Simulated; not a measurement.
# Timings for Mg3In: PBE and r²SCAN

The system is a crystal of composition Mg3In. A relaxation of cell and atoms at the r²SCAN level (8 atoms, 9×9×8 k mesh) needed 5.2 min, on 1 thread of an Arm Neoverse V2. Every run below took under ten minutes.

Starting cell: 8 atoms, space group P6_3/mmc, edges of 6.314, 6.314 and 5.110 Å, angles of 90°, 90° and 120°, 22.05 Å³ per atom. Relaxations of cell and atoms, computed with an electronic-structure code. Settings: a 9×9×8 k mesh; no spin polarisation.

| Method | Basis | Relaxed volume (Å³/atom) | Gap (eV) | Wall time | Hardware |
| --- | --- | --- | --- | --- | --- |
| PBE | PAW, 420 eV | 22.84 | none | 2.1 min | 1 thread, Intel Xeon Platinum 8488C (Sapphire Rapids) |
| r²SCAN | PAW, 500 eV | 22.21 | none | 5.2 min | 1 thread, Arm Neoverse V2 |

No ratio is drawn from the two times, since the runs differ in hardware and settings.

The r²SCAN run was launched with `dft run input.yaml --threads 1 --pin off --max-ram 2560MiB --backend cpu --events-out ev --progress --plain --runs-dir out`.

Each time is the wall time of a single run on a host shared with other jobs, which makes it rough. The times of the program are those of a development build of December 2026. The results hold for the settings shown, and need not be converged.
